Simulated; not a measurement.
# What ωB97M-V and RPA@PBE cost for CH7BOS2

CH7BOS2 (SMILES CS.OBS) has 12 atoms, and is taken here as neutral and with spin multiplicity 1. A run at the RPA@PBE/def2-TZVP level (209 basis functions) finished in 33 s, on 1 thread of an Intel Xeon at 2.5 GHz (Skylake/Cascade Lake). Every run below took under five minutes.

Neighbour distances include: C–S 1.82 Å, B–S 1.81 Å, B–O 1.33 Å, S–H 1.32 to 1.33 Å. No bond of normal length joins CH4S and BH3SO, which come within 2.19 Å. Single points, computed with an electronic-structure code. Settings: def2-TZVP (209 functions). Hardware for each run: 1 thread of an Intel Xeon at 2.5 GHz (Skylake/Cascade Lake).

| Method | Energy (hartree) | Correlation energy (hartree) | Wall time | Notes |
| --- | --- | --- | --- | --- |
| ωB97M-V | −938.80969 | – | 65 s |  |
| RPA@PBE | −938.09410 | −1.44499 | 33 s | 13 frozen orbitals |

No cost ratio is given, since the runs differ in settings. A busy host probably lengthened the run of ωB97M-V.

The RPA@PBE run was launched with `dft run run.yaml --threads 1 --pin off --max-ram 2610MiB --events-out events.jsonl --progress --plain --runs-dir runs`.

Times are wall-clock times, each measured once on a shared host, where other jobs can slow it. The program was a development build of December 2026, and later builds may differ in speed. Unless noted, its times include a search for a lower state from other starts. The results hold for the settings shown, and need not be converged.
